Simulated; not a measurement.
# What BLYP and PBE0 cost for GeSiH7O2Cl

GeSiH7O2Cl has 12 atoms, and is taken here as neutral and with spin multiplicity 1. A geometry optimisation at the PBE0-D4/def2-SVP level (131 basis functions) finished in 42 s, on 4 threads of an Arm Neoverse V2.

Neighbour distances at the start include: Ge–Cl 2.18 Å, Ge–O 1.76 Å, Si–O 1.70 Å, Ge–H 1.53 to 1.55 Å. No bond of normal length joins GeH3OCl and SiH4O, which come within 1.87 Å. Geometry optimisation, run with an electronic-structure code. Settings: def2-SVP (131 functions). PBE0-D4 took 42 s on 4 threads of an Arm Neoverse V2. Result: energy −2980.13544 hartree, dipole 2.97 D.

Neighbour distances at the start include: Ge–Cl 2.22 Å, Ge–O 1.80 Å, Si–O 1.69 Å, Ge–H 1.53 to 1.56 Å. No bond of normal length joins GeH3OCl and SiH4O, which come within 2.57 Å. Geometry optimisation, run with an electronic-structure code. Settings: def2-SVP (131 functions). BLYP-D4 took 29 s on 4 threads of an Arm Neoverse V2. Result: energy −2980.83991 hartree, dipole 2.89 D.

The PBE0-D4 run was launched with `dft run input.yaml --threads 4 --pin off --max-ram 5120MiB --backend cpu --events-out ev --progress --plain --runs-dir out`.

Each time is the wall time of a single run on a host shared with other jobs, which makes it rough. The times of the program are those of a development build of December 2026. Unless noted, its times include a search for a lower state from other starts. The results hold for the settings shown, and need not be converged.
